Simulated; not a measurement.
# C4H9GeNSi at 3 levels of theory: results, times and hardware

C4H9GeNSi (SMILES N#C[C]1([SiH3])C[CH2][GeH2]1) has 16 atoms, and is taken here as neutral and with spin multiplicity 1. A run at the CCSD(T)/def2-SVP level (165 basis functions) needed 56 s, on 4 threads of an Arm Neoverse V2.

Neighbour distances include: Ge–C 1.99 to 2.04 Å, Si–C 1.91 Å, C–N 1.18 Å, C–C 1.44 to 1.58 Å. Single points, computed with an electronic-structure code. Hardware for each run: 4 threads of an Arm Neoverse V2.

| Method | Basis | Energy (hartree) | Correlation energy (hartree) | Wall time | Notes |
| --- | --- | --- | --- | --- | --- |
| MP2 | def2-TZVPP (371 functions) | −2576.74044 | −1.23577 | 14 s | 19 frozen orbitals |
| CCSD(T) | def2-SVP (165 functions) | −2576.03335 | −1.12945 | 56 s | 19 frozen orbitals |

No ratio is drawn from the two times, since the runs differ in settings.

Another geometry was used too. Neighbour distances include: Ge–C 1.99 to 2.02 Å, Si–C 1.91 Å, C–N 1.15 Å, C–C 1.41 to 1.55 Å. Single point, computed with an electronic-structure code. Settings: def2-SVP (165 functions); no search from other starts. r²SCAN-D4 took 2.6 s on 4 threads of an Arm Neoverse V2. Result: energy −2578.37346 hartree.

The CCSD(T)/def2-SVP run was launched with `dft run input.yaml --threads 4 --pin off --max-ram 7830MiB --events-out events.jsonl --progress --plain --runs-dir runs`.

Times are wall-clock times, each measured once on a host shared with other jobs, which makes it rough. The program was a development build of December 2026, and later builds may differ in speed. Unless noted, its times include a search for a lower state from other starts. The results hold for the settings shown, and need not be converged.
